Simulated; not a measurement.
# How long does RPA@PBE take for Ag9?

Ag9 has 9 atoms, and is taken here with a charge of +1 and with spin multiplicity 1. A run at the RPA@PBE/def2-SVP level (279 basis functions) took 80 s, on 4 threads of an Arm Neoverse N1, building on an earlier run. Every run below took under five minutes.

Neighbour distances: Ag–Ag 2.67 to 2.94 Å. Single points, computed with an electronic-structure code. Settings: core potential.

| Method | Basis | Energy (hartree) | Correlation energy (hartree) | HOMO–LUMO gap (eV) | Wall time | Hardware | Notes |
| --- | --- | --- | --- | --- | --- | --- | --- |
| PBE-D4 | def2-SVP (279 functions) | −1322.85350 | – | 1.86 | 22 s | 4 threads, Arm Neoverse N1 | no search from other starts; started from an earlier run |
| r²SCAN-D4 | def2-SVP (279 functions) | −1323.18656 | – | 2.00 | 23 s | 4 threads, Intel Xeon Platinum 8259CL (Cascade Lake) | no search from other starts; started from an earlier run |
| HF | def2-SVPD (306 functions) | −1314.72559 | – | – | 42 s | 4 threads, Arm Neoverse N1 | also forces |
| B3LYP-D4 | def2-SVP (279 functions) | −1323.19954 | – | 2.74 | 24 s | 4 threads, Intel Xeon Platinum 8259CL (Cascade Lake) | no search from other starts; started from an earlier run |
| PBE0-D4 | def2-SVP (279 functions) | −1322.67104 | – | 3.02 | 46 s | 4 threads, Arm Neoverse N1 | no search from other starts; started from an earlier run |
| MP2 | def2-SVP (279 functions) | −1318.05972 | −3.33967 | – | 52 s | 4 threads, Arm Neoverse N1 | no frozen orbitals; no search from other starts; started from an earlier run |
| RPA@PBE | def2-SVP (279 functions) | −1318.86143 | −4.33857 | – | 80 s | 4 threads, Arm Neoverse N1 | no frozen orbitals; no search from other starts; started from an earlier run |

No ratio to PBE-D4/def2-SVP is drawn for the higher levels, because of different hardware or a start from an earlier run.

The RPA@PBE/def2-SVP run was launched with `dft run in.yaml --threads 4 --pin off --events-out ev --progress --plain --max-ram 8704MiB`.

Each time is the wall time of a single run on a shared host, where other jobs can slow it. The times of the program are those of a development build of December 2026. Unless noted, its times include a search for a lower state from other starts. The results hold for the settings shown, and need not be converged.
